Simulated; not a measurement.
# Si2H2O2Cl: results and run times by method

Si2H2O2Cl (SMILES O=[SiH]O[SiH]Cl) has 7 atoms, and is taken here as neutral and with spin multiplicity 2. A run at the r²SCAN-D4/def2-SVP level (92 basis functions) needed 4.2 s, on 2 threads of an Arm Neoverse V2.

Neighbour distances: Si–Cl 2.02 Å, Si–O 1.50 to 1.63 Å, Si–H 1.44 to 1.45 Å. Single points, run with an electronic-structure code. Settings: unrestricted. Each one ran with 2 threads of an Arm Neoverse V2.
- r²SCAN-D4 (def2-SVP, 92 functions; no search from other starts): 4.2 s; energy −1190.31673 hartree
- HF (STO-3G, 39 functions): 0.87 s; energy −1174.61819 hartree

No ratio is drawn from the two times, since the runs differ in settings. ⟨S²⟩ of the unrestricted determinant reaches 1.10, against 0.75 for a pure spin state.

The r²SCAN-D4/def2-SVP run was launched with `dft run input.yaml --threads 2 --pin off --max-ram 4350MiB --events-out events.jsonl --progress --plain --runs-dir runs`.

Times are wall-clock times, each measured once on a shared host, where other jobs can slow it. The times of the program are those of a development build of December 2026. Unless noted, its times include a search for a lower state from other starts. Results belong to these settings; their convergence is not shown here.
